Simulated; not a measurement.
B64N64O: results and run times by method

The system is a supercell of composition B64N64O. A run at the HSE06 level (129 atoms, 1×1×1 shifted k mesh) needed 20 s, on one NVIDIA H100 GPU and 4 threads of an AMD EPYC 7R13 (Zen 3). Every run below took under a minute.

Cell: 129 atoms, edges of 9.953, 9.953 and 12.991 Å, angles of 90°, 90° and 120°, 8.64 Å³ per atom. Single points with forces, computed with an electronic-structure code. Settings: a 1×1×1 shifted k mesh; no spin polarisation. Hardware for each run: one NVIDIA H100 GPU and 4 threads of an AMD EPYC 7R13 (Zen 3).

Method  Basis                         Gap (eV)  Largest force (eV/Å)  Wall time
r²SCAN  PAW (an earlier set), 500 eV  1.84      0.107                 5.0 s
HSE06   PAW (an earlier set), 420 eV  2.71      0.531                 20 s

No cost ratio is given, since the runs differ in settings.

Each time is the wall time of a single run on a shared host, where other jobs can slow it. Other jobs may have used the GPU too. The times of the program are those of a development build of December 2026. Gaps lie between the cell's highest filled and lowest empty level on the k mesh. The 1×1×1 mesh is coarse, and a denser one would cost more. Results belong to these settings; their convergence is not shown here.
